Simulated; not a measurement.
# What PBE and r²SCAN cost for NbTe7

The system is a crystal of composition NbTe7. A run at the r²SCAN level (8 atoms, 12×12×2 k mesh) took 1.7 min, on 1 thread of an Intel Xeon at 2.5 GHz (Skylake/Cascade Lake). Every run below took under five minutes.

Cell: 8 atoms, space group P-3m1, edges of 3.785, 3.785 and 19.700 Å, angles of 90°, 90° and 120°, 30.56 Å³ per atom. Single points with forces and stress, computed with an electronic-structure code. Settings: no spin polarisation. Hardware for each run: 1 thread of an Intel Xeon at 2.5 GHz (Skylake/Cascade Lake).
- PBE (plane waves to 420 eV with PAW; 6×6×1 mesh): 11 s; no gap, pressure 0.1 GPa, largest force 0.059 eV/Å
- r²SCAN (plane waves to 500 eV with PAW; 12×12×2 mesh): 1.7 min; no gap, pressure −0.2 GPa, largest force 0.184 eV/Å

No ratio is drawn from the two times, since the runs differ in settings.

The r²SCAN run was launched with `dft run input.yaml --threads 1 --pin off --max-ram 2560MiB --backend cpu --events-out ev --progress --plain --runs-dir out`.

Each time is the wall time of a single run on a shared host, where other jobs can slow it. The program was a development build of December 2026, and later builds may differ in speed. Results belong to these settings; their convergence is not shown here.
